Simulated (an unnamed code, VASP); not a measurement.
# The cost of calculations on KCaCl3

The system is a crystal of composition KCaCl3. A run at the HSE06 level (5 atoms, 4×4×4 k mesh) finished in 32 s in the unnamed code, on 4 threads of an Intel Xeon 6975P-C (Granite Rapids).

Cell: 5 atoms, space group Pm-3m, edges of 5.349 Å, angles of 90°, 30.62 Å³ per atom. Single points with forces and stress, computed with the unnamed code. Settings: a 4×4×4 k mesh; no spin polarisation.

| Method | Basis | Gap (eV) | Pressure (GPa) | Wall time | Hardware | Notes |
| --- | --- | --- | --- | --- | --- | --- |
| PBE | PAW, 420 eV | 4.81 | 0.7 | 0.89 s | 4 threads, Arm Neoverse V1 |  |
| r²SCAN | PAW, 500 eV | 5.52 | 0.0 | 3.2 s | 2 threads, Arm Neoverse V2 |  |
| HF | PAW, 420 eV | 12.89 | 2.9 | 37 s | 4 threads, Intel Xeon 6975P-C (Granite Rapids) | also bands on a path |
| HSE06 | PAW, 420 eV | 6.09 | 0.4 | 32 s | 4 threads, Intel Xeon 6975P-C (Granite Rapids) | also bands on a path |
| PBE0 | PAW, 420 eV | 6.83 | 0.4 | 29 s | 4 threads, Intel Xeon 6975P-C (Granite Rapids) | also bands on a path |

With matching settings and hardware, PBE0 took about 0.78 times as long as HF. A ratio under one can come from fewer iterations or a quieter host. From PBE to HSE06 the gap goes from 4.81 to 6.09 eV.

The cell is the same as above. Single points with fields on a grid, run with VASP 6.6.1. Settings: a 6×6×6 k mesh; no spin polarisation. Hardware for each run: 1 MPI rank on an Intel Xeon Platinum 8488C (Sapphire Rapids).

| Method | Basis | Gap (eV) | Pressure (GPa) |
| --- | --- | --- | --- |
| LDA | PAW (Ca_sv, Cl, K_sv), 500 eV | 4.41 | −2.1 |
| r²SCAN | PAW (Ca_sv, Cl, K_sv), 550 eV | 5.52 | 0.1 |

Starting cell: 5 atoms, space group Pm-3m, edges of 5.396 Å, angles of 90°, 31.43 Å³ per atom. Relaxations of cell and atoms, run with the unnamed code. Settings: a 4×4×4 k mesh; no spin polarisation. Each run used 4 threads of an Intel Xeon 6975P-C (Granite Rapids).

| Method | Basis | Relaxed volume (Å³/atom) | Gap (eV) | Wall time |
| --- | --- | --- | --- | --- |
| PBEsol | PAW, 420 eV | 29.87 | 4.74 | 2.8 s |
| r²SCAN | PAW, 500 eV | 30.62 | 5.52 | 5.4 s |

No ratio is drawn from the two times, since the runs differ in settings.

The HSE06 run was launched with `dft run input.yaml --threads 4 --pin off --max-ram 5529MiB --backend cpu --events-out ev --progress --plain --runs-dir out`.

Each time is the wall time of a single run on a shared host, where other jobs can slow it. The unnamed code was a development build of December 2026, and later builds may differ in speed. Gaps are read on the k mesh, which can miss the band edges. The results hold for the settings shown, and need not be converged.
